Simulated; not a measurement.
Timings for C3H4F4Si: PBE0, CCSD(T) and more

C3H4F4Si (SMILES FC=CC[Si](F)(F)F) has 12 atoms, and is taken here as neutral and with spin multiplicity 3, which need not be its ground state. A run at the CCSD(T)/def2-SVP level (136 basis functions) finished in 1.7 min, on 4 threads of an Arm Neoverse V2. Every run below took under five minutes.

Neighbour distances include: Si–F 1.61 Å, Si–C 1.86 Å, C–F 1.35 Å, C–C 1.45 to 1.50 Å. Single points, run with an electronic-structure code. Settings: unrestricted. Each run used 4 threads of an Arm Neoverse V2.

Method   Basis                       Energy (hartree)  Correlation energy (hartree)  Wall time  Notes
MP2      def2-TZVPP (315 functions)  −804.53936        −1.54985                      11 s       12 frozen orbitals
CCSD(T)  def2-SVP (136 functions)    −803.48735        −1.25838                      1.7 min    12 frozen orbitals

No ratio is drawn from the two times, since the runs differ in settings.

Another geometry was used too. Neighbour distances include: Si–F 1.61 Å, Si–C 1.85 Å, C–F 1.34 Å, C–C 1.33 to 1.50 Å. Single point, computed with an electronic-structure code. Settings: def2-SVPD (208 functions); unrestricted. PBE0 took 6.0 s on 4 threads of an Arm Neoverse V2. Result: energy −804.52342 hartree.

The CCSD(T)/def2-SVP run was launched with:
    dft run input.yaml --threads 4 --pin off --max-ram 7830MiB --events-out events.jsonl --progress --plain --runs-dir runs

Times are wall-clock times, each measured once on a shared host, where other jobs can slow it. The program was a development build of December 2026, and later builds may differ in speed. Unless noted, its times include a search for a lower state from other starts. The results hold for the settings shown, and need not be converged.
